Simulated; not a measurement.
# The cost of calculations on NiSnO3

The system is a crystal of composition NiSnO3. A run at the r²SCAN level (10 atoms, 6×6×6 k mesh) needed 3.1 min, on 1 thread of an Intel Xeon Platinum 8259CL (Cascade Lake).

Cell: 10 atoms, space group R-3c, edges of 5.757 Å, angles of 55.1°, 11.95 Å³ per atom. Single points with forces, stress and populations, computed with an electronic-structure code. Settings: a 6×6×6 k mesh; spin-polarised. Each one ran with 1 thread of an Intel Xeon Platinum 8259CL (Cascade Lake).
- PBE (plane waves to 420 eV with PAW; started from an earlier run; also bands on a path, DOS, Bader charges and fields on a grid): 4.6 min; no gap, pressure 0.0 GPa, largest force 0.001 eV/Å, net moment 4.01 μB
- r²SCAN (plane waves to 500 eV with PAW): 3.1 min; gap 0.87 eV, pressure −5.7 GPa, largest force 0.461 eV/Å, net moment 4.00 μB

No ratio is drawn from the two times, since the runs differ in settings.

The r²SCAN run was launched with `dft run input.yaml --threads 1 --pin off --max-ram 2560MiB --backend cpu --events-out ev --progress --plain --runs-dir out`.

Each time is the wall time of a single run on a host shared with other jobs, which makes it rough. The times of the program are those of a development build of December 2026. With spin, its times can include a search for a lower state. Gaps are read on the k mesh, which can miss the band edges. Some runs may not have reached the lowest state. Results belong to these settings; their convergence is not shown here.
